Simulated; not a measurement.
# Timings for C4H6ClNSi: r²SCAN, CCSD(T) and more

C4H6ClNSi (SMILES NC1=C[SiH](Cl)C=C1) has 13 atoms, and is taken here as neutral and with spin multiplicity 1. A run at the CCSD(T)/def2-SVP level (136 basis functions) took 15 s, on 2 threads of an Intel Xeon 6975P-C (Granite Rapids). Every run below took under a minute.

Neighbour distances include: Si–Cl 2.08 Å, Si–C 1.83 to 1.88 Å, C–N 1.36 Å, C–C 1.34 to 1.50 Å. Single points, run with an electronic-structure code. Each one ran with 2 threads of an Intel Xeon 6975P-C (Granite Rapids).

| Method | Basis | Energy (hartree) | Correlation energy (hartree) | Wall time | Notes |
| --- | --- | --- | --- | --- | --- |
| MP2 | def2-TZVPP (323 functions) | −959.12398 | −1.14038 | 15 s | 15 frozen orbitals |
| CCSD(T) | def2-SVP (136 functions) | −958.48735 | −1.00155 | 15 s | 15 frozen orbitals |

No ratio is drawn from the two times, since the runs differ in settings.

Another geometry was used too. Neighbour distances include: Si–Cl 2.02 Å, Si–C 1.86 to 1.89 Å, C–N 1.37 Å, C–C 1.33 to 1.47 Å. Single point, run with an electronic-structure code. Settings: def2-SVP (136 functions); no search from other starts. r²SCAN-D4 took 1.9 s on 2 threads of an Intel Xeon 6975P-C (Granite Rapids). Result: energy −959.94105 hartree, HOMO–LUMO gap 2.95 eV.

The CCSD(T)/def2-SVP run was launched with `dft run input.yaml --threads 2 --pin off --max-ram 5220MiB --events-out events.jsonl --progress --plain --runs-dir runs`.

Each time is the wall time of a single run on a host shared with other jobs, which makes it rough. The program was a development build of December 2026, and later builds may differ in speed. Unless noted, its times include a search for a lower state from other starts. The results hold for the settings shown, and need not be converged.
